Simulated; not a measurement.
# Hg2Cl4 at 8 levels of theory: results, times and hardware

Hg2Cl4 has 6 atoms, and is taken here with a charge of +1 and with spin multiplicity 2. A run at the CCSD(T)/def2-SVP level (136 basis functions) needed 5.8 min, on 4 threads of an Arm Neoverse V1, building on an earlier run.

Neighbour distances: Hg–Cl 2.30 to 2.32 Å. No bond of normal length joins HgCl2 and HgCl2, which come within 2.99 Å. Single points, computed with an electronic-structure code. Settings: unrestricted; no search from other starts; core potential; started from an earlier run. Each run used 4 threads of an Arm Neoverse V1.

| Method | Basis | Energy (hartree) | Correlation energy (hartree) | Wall time | Notes |
| --- | --- | --- | --- | --- | --- |
| PBE-D4 | def2-TZVP (234 functions) | −2146.94719 | – | 21 s | also forces |
| r²SCAN-D4 | def2-TZVP (234 functions) | −2147.62752 | – | 53 s |  |
| HF | def2-TZVP (234 functions) | −2142.87042 | – | 12 s |  |
| PBE0-D4 | def2-TZVP (234 functions) | −2146.98992 | – | 27 s |  |
| r²SCAN0-D4 | def2-TZVP (234 functions) | −2147.47583 | – | 46 s |  |
| r²SCANh-D4 | def2-TZVP (234 functions) | −2147.56584 | – | 70 s |  |
| MP2 | def2-TZVP (234 functions) | −2144.45244 | −1.58202 | 16 s | 20 frozen orbitals |
| CCSD(T) | def2-SVP (136 functions) | −2143.47688 | −1.25868 | 5.8 min | 20 frozen orbitals |

No ratio to PBE-D4/def2-TZVP is drawn for the higher levels, since the runs differ in settings.

The CCSD(T)/def2-SVP run was launched with `dft run in.yaml --threads 4 --pin off --events-out ev --progress --plain --max-ram 8704MiB`.

Each time is the wall time of a single run on a shared host, where other jobs can slow it. The times of the program are those of a development build of December 2026. Results belong to these settings; their convergence is not shown here.
